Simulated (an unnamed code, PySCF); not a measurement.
# Timings for B2N2H8: CCSD(T) and more

B2N2H8 (SMILES [BH2-]=[NH+][BH2-][NH3+]) has 12 atoms, and is taken here as neutral and with spin multiplicity 1. A run at the CCSD(T)/def2-SVP level (96 basis functions) took 4.2 s in the unnamed code, on 2 threads of an Arm Neoverse V2.

Neighbour distances: B–N 1.38 to 1.62 Å, N–H 1.01 to 1.02 Å, B–H 1.21 to 1.23 Å. Single points, computed with the unnamed code. Hardware for each run: 2 threads of an Arm Neoverse V2.

| Method | Basis | Energy (hartree) | Correlation energy (hartree) | Wall time | Notes |
| --- | --- | --- | --- | --- | --- |
| MP2 | def2-TZVPP (236 functions) | −163.72429 | −0.67473 | 2.9 s | 4 frozen orbitals |
| CCSD(T) | def2-SVP (96 functions) | −163.48294 | −0.61734 | 4.2 s | 4 frozen orbitals |

No cost ratio is given, since the runs differ in settings.

Neighbour distances: B–N 1.38 to 1.62 Å, N–H 1.01 to 1.02 Å, B–H 1.21 to 1.23 Å. Single points, computed with PySCF 2.14.0 (with in-house routines). Settings: ma-def2-TZVP (188 functions); density fitting. Each run used 1 thread of an Arm Neoverse V2.

| Method | Energy (hartree) | HOMO–LUMO gap (eV) | Dipole (D) |
| --- | --- | --- | --- |
| BP86-D3(BJ) | −164.15152 | 4.66 | 4.20 |
| ωB97X-D3(BJ) | −164.23644 | 9.81 | 4.28 |

Another geometry was used too. Neighbour distances: B–N 1.37 to 1.64 Å, N–H 1.01 to 1.02 Å, B–H 1.18 to 1.20 Å. Single point, run with the unnamed code. Settings: def2-SVP (96 functions); no search from other starts. r²SCAN-D4 took 1.2 s on 2 threads of an Arm Neoverse V2. Result: energy −163.85340 hartree, HOMO–LUMO gap 5.94 eV.

The CCSD(T)/def2-SVP run was launched with `dft run input.yaml --threads 2 --pin off --max-ram 5220MiB --events-out events.jsonl --progress --plain --runs-dir runs`.

Each time is the wall time of a single run on a host shared with other jobs, which makes it rough. The times of the unnamed code are those of a development build of December 2026. Unless noted, its times include a search for a lower state from other starts. Results belong to these settings; their convergence is not shown here.
